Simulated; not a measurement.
How long does CCSD(T) take for CHAlSeSn?

CHAlSeSn (SMILES [Al+]1[CH]2[Se][Sn-]12) has 5 atoms, and is taken here as neutral and with spin multiplicity 1. A run at the CCSD(T)/def2-SVP level (95 basis functions) finished in 17 s, on 1 thread of an Arm Neoverse V1.

Neighbour distances include: Sn–Se 2.61 Å, Al–Sn 2.96 Å, Sn–C 2.62 Å, C–Se 1.97 Å. Single points, run with an electronic-structure code. Settings: core potential. Hardware for each run: 1 thread of an Arm Neoverse V1.

Method   Basis                       Energy (hartree)  Correlation energy (hartree)  Wall time  Notes
MP2      def2-TZVPP (185 functions)  −2894.36911       −0.81554                      14 s       19 frozen orbitals
CCSD(T)  def2-SVP (95 functions)     −2893.68852       −0.56819                      17 s       19 frozen orbitals

No ratio is drawn from the two times, since the runs differ in settings.

Another geometry was used too. Neighbour distances include: Sn–Se 2.46 Å, Al–Sn 2.75 Å, Sn–C 2.43 Å, C–Se 1.99 Å. Single point, run with an electronic-structure code. Settings: def2-SVP (95 functions); no search from other starts; core potential. r²SCAN-D4 took 4.2 s on 1 thread of an Arm Neoverse V1. Result: energy −2896.60566 hartree.

The CCSD(T)/def2-SVP run was launched with:
    dft run input.yaml --threads 1 --pin off --max-ram 2610MiB --events-out events.jsonl --progress --plain --runs-dir runs

Times are wall-clock times, each measured once on a shared host, where other jobs can slow it. The program was a development build of December 2026, and later builds may differ in speed. Unless noted, its times include a search for a lower state from other starts. Results belong to these settings; their convergence is not shown here.
